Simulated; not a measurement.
# S2O4 at 6 levels of theory: results, times and hardware

S2O4 (SMILES O=S=O.O=S=O) has 6 atoms, and is taken here as neutral and with spin multiplicity 1. A geometry optimisation at the B2PLYP/def2-TZVPP level (208 basis functions) finished in 2.9 min, on 4 threads of a virtual AMD Turin (Zen 5).

Neighbour distances at the start: S–O 1.48 to 1.49 Å. No bond of normal length joins SO2 and SO2, which come within 3.12 Å. Geometry optimisations, run with an electronic-structure code.

| Method | Basis | Energy (hartree) | Dipole (D) | Wall time | Hardware | Notes |
| --- | --- | --- | --- | --- | --- | --- |
| PBE-D4 | def2-SVP (92 functions) | −1096.09604 | 2.28 | 4.7 s | 4 threads, virtual AMD Turin (Zen 5) |  |
| r²SCAN-D4 | def2-TZVPP (208 functions) | −1097.23689 | 1.58 | 59 s | 4 threads, Arm Neoverse N1 |  |
| HF | 6-31G* (98 functions) | −1094.34343 | 0.01 | 54 s | 4 threads, virtual AMD Turin (Zen 5) |  |
| B3LYP-D4 | def2-TZVPP (208 functions) | −1097.45669 | 1.72 | 50 s | 4 threads, Arm Neoverse N1 |  |
| PBE0-D4 | def2-TZVPP (208 functions) | −1096.83082 | 1.60 | 30 s | 4 threads, virtual AMD Turin (Zen 5) |  |
| B2PLYP | def2-TZVPP (208 functions) | −1096.99713 | – | 2.9 min | 4 threads, virtual AMD Turin (Zen 5) | 14 frozen orbitals |

No ratio to PBE-D4/def2-SVP is drawn for the higher levels, since the runs differ in hardware or settings.

The B2PLYP/def2-TZVPP run was launched with `dft run input.yaml --threads 4 --pin off --max-ram 10240MiB --backend cpu --events-out ev --progress --plain --runs-dir out`.

Times are wall-clock times, each measured once on a host shared with other jobs, which makes it rough. The times of the program are those of a development build of December 2026. Unless noted, its times include a search for a lower state from other starts. Results belong to these settings; their convergence is not shown here.
